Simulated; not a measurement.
# The cost of calculations on GaSiH4OF

GaSiH4OF has 8 atoms, and is taken here as neutral and with spin multiplicity 1. A run at the r²SCAN-D4/def2-SVP level (98 basis functions) finished in 5.7 s, on 1 thread of an Arm Neoverse N1. Every run below took under ten seconds.

Neighbour distances: Ga–F 1.88 Å, Si–O 1.64 Å, Si–H 1.46 Å, O–H 0.96 Å. No bond of normal length joins GaF and SiH4O, which come within 1.98 Å. Single points, run with an electronic-structure code. Each run used 1 thread of an Arm Neoverse N1.
- r²SCAN-D4 (def2-SVP, 98 functions; no search from other starts): 5.7 s; energy −2391.31055 hartree, HOMO–LUMO gap 4.80 eV
- HF (STO-3G, 41 functions): 2.7 s; energy −2360.64518 hartree

No cost ratio is given, since the runs differ in settings.

The r²SCAN-D4/def2-SVP run was launched with `dft run input.yaml --threads 1 --pin off --max-ram 2610MiB --events-out events.jsonl --progress --plain --runs-dir runs`.

Times are wall-clock times, each measured once on a shared host, where other jobs can slow it. The program was a development build of December 2026, and later builds may differ in speed. Unless noted, its times include a search for a lower state from other starts. Results belong to these settings; their convergence is not shown here.
